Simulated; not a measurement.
# NaSiH3SO: results and run times by method

NaSiH3SO has 7 atoms, and is taken here as neutral and with spin multiplicity 1. A run at the CCSD(T)/def2-TZVP level (155 basis functions) needed 34 s, on 2 threads of an Arm Neoverse V1. Every run below took under a minute.

Neighbour distances include: Si–S 2.05 Å, Na–S 2.58 Å, Na–Si 2.98 Å, Si–O 1.75 Å. Single points, computed with an electronic-structure code. Hardware for each run: 2 threads of an Arm Neoverse V1.
- PBE0 (def2-TZVPD, 191 functions; also forces): 6.9 s; energy −926.75628 hartree, HOMO–LUMO gap 4.55 eV, dipole 7.63 D
- CCSD(T) (def2-TZVP, 155 functions; 12 frozen orbitals): 34 s; energy −925.88957 hartree, correlation energy −0.76441 hartree

No cost ratio is given, since the runs differ in settings.

Another geometry was used too. Neighbour distances include: Si–S 2.06 Å, Na–S 2.54 Å, Na–Si 3.16 Å, Si–O 1.68 Å. Single point, run with an electronic-structure code. Settings: def2-SVP (80 functions); no search from other starts. r²SCAN-D4 took 1.5 s on 2 threads of an Arm Neoverse V1. Result: energy −926.68115 hartree.

The CCSD(T)/def2-TZVP run was launched with `dft run input.yaml --threads 2 --pin off --max-ram 4350MiB --events-out events.jsonl --progress --plain --runs-dir runs`.

Times are wall-clock times, each measured once on a host shared with other jobs, which makes it rough. The times of the program are those of a development build of December 2026. Unless noted, its times include a search for a lower state from other starts. Results belong to these settings; their convergence is not shown here.
